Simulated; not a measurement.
# C3H8OSn at 4 levels of theory: results, times and hardware

C3H8OSn (SMILES CC[CH2][Sn][OH]) has 13 atoms, and is taken here as neutral and with spin multiplicity 1. A run at the CCSD(T)/def2-SVP level (122 basis functions) took 35 s, on 2 threads of an Arm Neoverse V2. Every run below took under a minute.

Neighbour distances include: Sn–O 2.01 Å, Sn–C 2.23 Å, C–C 1.52 Å, O–H 0.97 Å. Single points, computed with an electronic-structure code. Settings: core potential. Each run used 2 threads of an Arm Neoverse V2.

| Method | Basis | Energy (hartree) | Correlation energy (hartree) | HOMO–LUMO gap (eV) | Dipole (D) | Wall time | Notes |
| --- | --- | --- | --- | --- | --- | --- | --- |
| PBE0 | def2-SVPD (179 functions) | −408.31597 | – | 4.11 | 2.30 | 8.7 s | also forces |
| MP2 | def2-TZVPP (286 functions) | −407.65395 | −1.09030 | – | – | 12 s | 8 frozen orbitals |
| CCSD(T) | def2-SVP (122 functions) | −407.12841 | −0.80204 | – | – | 35 s | 8 frozen orbitals |

No ratio to PBE0/def2-SVPD is drawn for MP2/def2-TZVPP or CCSD(T)/def2-SVP, since the runs differ in settings.

Another geometry was used too. Neighbour distances include: Sn–O 2.02 Å, Sn–C 2.30 Å, C–C 1.52 to 1.53 Å, O–H 0.96 Å. Single point, run with an electronic-structure code. Settings: def2-SVP (122 functions); no search from other starts; core potential. r²SCAN-D4 took 3.3 s on 2 threads of an Arm Neoverse V2. Result: energy −408.47893 hartree, HOMO–LUMO gap 2.65 eV.

The CCSD(T)/def2-SVP run was launched with `dft run input.yaml --threads 2 --pin off --max-ram 5220MiB --events-out events.jsonl --progress --plain --runs-dir runs`.

Each time is the wall time of a single run on a host shared with other jobs, which makes it rough. The times of the program are those of a development build of December 2026. Unless noted, its times include a search for a lower state from other starts. The results hold for the settings shown, and need not be converged.
